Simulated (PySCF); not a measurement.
# The cost of calculations on C3H11BO3Si

C3H11BO3Si (SMILES CO[SiH2]B(OC)OC) has 19 atoms, and is taken here as neutral and with spin multiplicity 1. A TDDFT calculation at the PBE0/def2-SVPD level (261 basis functions) finished in 63 s in PySCF, on 1 thread of an Arm Neoverse V2. Every run below took under five minutes.

Neighbour distances include: Si–O 1.64 Å, B–Si 1.96 Å, C–O 1.40 to 1.41 Å, B–O 1.35 to 1.36 Å. TDDFT calculations with polarisability, run with PySCF 2.14.0 (with in-house routines). Settings: density fitting. Each one ran with 1 thread of an Arm Neoverse V2.
- BLYP (cc-pVDZ, 171 functions; 3 singlets; continuum solvent, dimethylsulfoxide): 24 s; lowest singlet excitation 5.55 eV, HOMO–LUMO gap 5.39 eV
- PBE0 (def2-SVPD, 261 functions; 6 singlets and 2 triplets): 63 s; lowest singlet excitation 6.45 eV, HOMO–LUMO gap 7.67 eV

No ratio is drawn from the two times, since the runs differ in settings.

Each time is the wall time of a single run on a shared host, where other jobs can slow it. Results belong to these settings; their convergence is not shown here.
